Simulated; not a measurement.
# How long does RPA@PBE take for MoI4?

MoI4 has 5 atoms, and is taken here as neutral and with spin multiplicity 3, which need not be its ground state. A run at the RPA@PBE/def2-TZVP level (240 basis functions) needed 16 s, on 4 threads of an Intel Xeon Platinum 8375C (Ice Lake), building on an earlier run. Every run below took under a minute.

Neighbour distances: Mo–I 2.59 Å. Single points, computed with an electronic-structure code. Settings: unrestricted; no search from other starts. Each run used 4 threads of an Intel Xeon Platinum 8375C (Ice Lake).

| Method | Basis | Energy (hartree) | Correlation energy (hartree) | Wall time | Notes |
| --- | --- | --- | --- | --- | --- |
| PBE-D4 | def2-TZVP (240 functions) | −1259.23819 | – | 5.5 s | core potential; started from an earlier run |
| r²SCAN-D4 | def2-TZVP (240 functions) | −1259.75068 | – | 12 s | core potential; started from an earlier run; also forces |
| HF | STO-3G (135 functions) | −31339.00858 | – | 7.5 s |  |
| BHLYP-D4 | def2-TZVP (240 functions) | −1258.93630 | – | 13 s | core potential; started from an earlier run |
| PBE0-D4 | def2-TZVP (240 functions) | −1259.28719 | – | 13 s | core potential; started from an earlier run |
| r²SCANh-D4 | def2-TZVP (240 functions) | −1259.68528 | – | 18 s | core potential; started from an earlier run |
| MP2 | def2-TZVP (240 functions) | −1256.76618 | −2.40691 | 16 s | 16 frozen orbitals; core potential; started from an earlier run |
| RPA@PBE | def2-TZVP (240 functions) | −1257.29144 | −3.02970 | 16 s | 16 frozen orbitals; core potential; started from an earlier run |

No ratio to PBE-D4/def2-TZVP is drawn for the higher levels, because of different settings or a start from an earlier run.

The RPA@PBE/def2-TZVP run was launched with `dft run in.yaml --threads 4 --pin off --events-out ev --progress --plain --max-ram 8704MiB`.

Times are wall-clock times, each measured once on a host shared with other jobs, which makes it rough. The program was a development build of December 2026, and later builds may differ in speed. The results hold for the settings shown, and need not be converged.
